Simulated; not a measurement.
What BLYP and CCSD(T) cost for CH6AlNSi

CH6AlNSi (SMILES C=[N][AlH][SiH3]) has 10 atoms, and is taken here as neutral and with spin multiplicity 1. A run at the CCSD(T)/def2-TZVPP level (230 basis functions) needed 43 s, on 2 threads of an Intel Xeon 6975P-C (Granite Rapids). Every run below took under a minute.

Neighbour distances include: Al–Si 2.45 Å, Al–N 1.75 Å, C–N 1.24 Å, Si–H 1.49 Å. Single points, computed with an electronic-structure code. Each one ran with 2 threads of an Intel Xeon 6975P-C (Granite Rapids).

Method     Basis                       Energy (hartree)  Correlation energy (hartree)  HOMO–LUMO gap (eV)  Dipole (D)  Wall time  Notes
BLYP-D4    def2-TZVPP (230 functions)  −628.40703        –                             3.51                –           2.2 s
revPBE-D4  def2-TZVPP (230 functions)  −628.30593        –                             3.51                –           2.0 s
B97M-V     def2-TZVPP (230 functions)  −628.28974        –                             4.05                –           9.0 s
r²SCAN-D4  def2-TZVPP (230 functions)  −628.31581        –                             3.92                1.74        4.2 s      also forces
BHLYP-D4   def2-TZVPP (230 functions)  −628.38005        –                             7.66                –           3.2 s
HSE06-D4   def2-TZVPP (230 functions)  −628.05836        –                             4.90                –           3.0 s
PBE0-D4    def2-TZVPP (230 functions)  −628.07693        –                             5.67                –           2.9 s
B2PLYP     def2-TZVPP (230 functions)  −628.10718        –                             –                   –           5.5 s      12 frozen orbitals
MP2        def2-QZVPP (434 functions)  −627.33039        −0.60246                      –                   –           20 s       12 frozen orbitals
RPA@PBE    def2-TZVPP (230 functions)  −627.65945        −1.00738                      –                   –           5.5 s      12 frozen orbitals
CCSD(T)    def2-TZVPP (230 functions)  −627.34554        −0.63797                      –                   –           43 s       12 frozen orbitals

At the same numerical settings on the same kind of machine, B2PLYP/def2-TZVPP took about 2.6 times as long as BLYP-D4/def2-TZVPP, RPA@PBE/def2-TZVPP about 2.6 times and CCSD(T)/def2-TZVPP about 20 times. No ratio to BLYP-D4/def2-TZVPP is drawn for r²SCAN-D4/def2-TZVPP or MP2/def2-QZVPP, since the runs differ in settings.

The CCSD(T)/def2-TZVPP run was launched with:
    dft run in.yaml --threads 2 --pin off --events-out ev --progress --plain --max-ram 4352MiB

Times are wall-clock times, each measured once on a host shared with other jobs, which makes it rough. The program was a development build of December 2026, and later builds may differ in speed. Unless noted, its times include a search for a lower state from other starts. Results belong to these settings; their convergence is not shown here.
